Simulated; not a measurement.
What revPBE and B2GP-PLYP cost for Si2H3SeF

Si2H3SeF has 7 atoms, and is taken here with a charge of +1 and with spin multiplicity 2. A run at the B2GP-PLYP/def2-TZVPP level (205 basis functions) needed 2.1 min, on 2 threads of an Intel Xeon at 2.5 GHz.

Neighbour distances: Si–Se 2.26 to 2.32 Å, Si–Si 2.25 Å, Si–F 1.60 Å, Si–H 1.48 Å. Single point, computed with an electronic-structure code. Settings: ANO-RCC-VTZP (183 functions); restricted open-shell. revPBE-D4 took 6.0 min on 2 threads of an Intel Xeon at 2.5 GHz. Result: energy −3111.37614 hartree.

Another geometry was used too. Neighbour distances: Si–Se 2.28 to 2.29 Å, Si–Si 2.23 Å, Si–F 1.69 Å, Si–H 1.47 to 1.51 Å. The geometry need not be a minimum. Single point with forces, run with an electronic-structure code. Settings: def2-TZVPP (205 functions); unrestricted. B2GP-PLYP (20 frozen orbitals) took 2.1 min on 2 threads of an Intel Xeon at 2.5 GHz. Result: energy −3081.07955 hartree.

The B2GP-PLYP/def2-TZVPP run was launched with:
    dft run in.yaml --threads 2 --pin off --events-out ev --progress --plain --max-ram 4352MiB

Times are wall-clock times, each measured once on a shared host, where other jobs can slow it. The times of the program are those of a development build of December 2026. Unless noted, its times include a search for a lower state from other starts. The results hold for the settings shown, and need not be converged.
